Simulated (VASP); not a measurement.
# Zn3SnO: results and run times by method

The system is a crystal of composition Zn3SnO. A run at the r²SCAN level (5 atoms, 8×8×8 k mesh) took 2.8 min in VASP, with 1 MPI rank on an Intel Xeon Platinum 8375C (Ice Lake). Every run below took under five minutes.

Cell: 5 atoms, space group Pm-3m, edges of 4.280 Å, angles of 90°, 15.68 Å³ per atom. Single points, computed with VASP 6.6.1. Settings: no spin polarisation.

| Method | Basis | k mesh | Gap (eV) | Pressure (GPa) | Wall time | Hardware | Notes |
| --- | --- | --- | --- | --- | --- | --- | --- |
| PBE | PAW (O, Sn_d, Zn), 520 eV | 4×4×4 | none | 4.9 | 14 s | 1 MPI rank, Intel Xeon Platinum 8559C (Emerald Rapids) |  |
| PBEsol | PAW (O, Sn_d, Zn), 600 eV | 8×8×8 | none | −0.6 | 85 s | 1 MPI rank, AMD EPYC (Zen 5) | also fields on a grid |
| r²SCAN | PAW (O, Sn_d, Zn), 520 eV | 8×8×8 | none | 0.3 | 2.8 min | 1 MPI rank, Intel Xeon Platinum 8375C (Ice Lake) |  |

No ratio to PBE is drawn for r²SCAN, since the runs differ in hardware and settings. The time of r²SCAN includes a first step with PBE, which took 49 s.

Each step of the r²SCAN run was launched with `mpirun -np 1 vasp_std > vasp.out`.

Each time is the wall time of a single run on a shared host, where other jobs can slow it. Results belong to these settings; their convergence is not shown here.
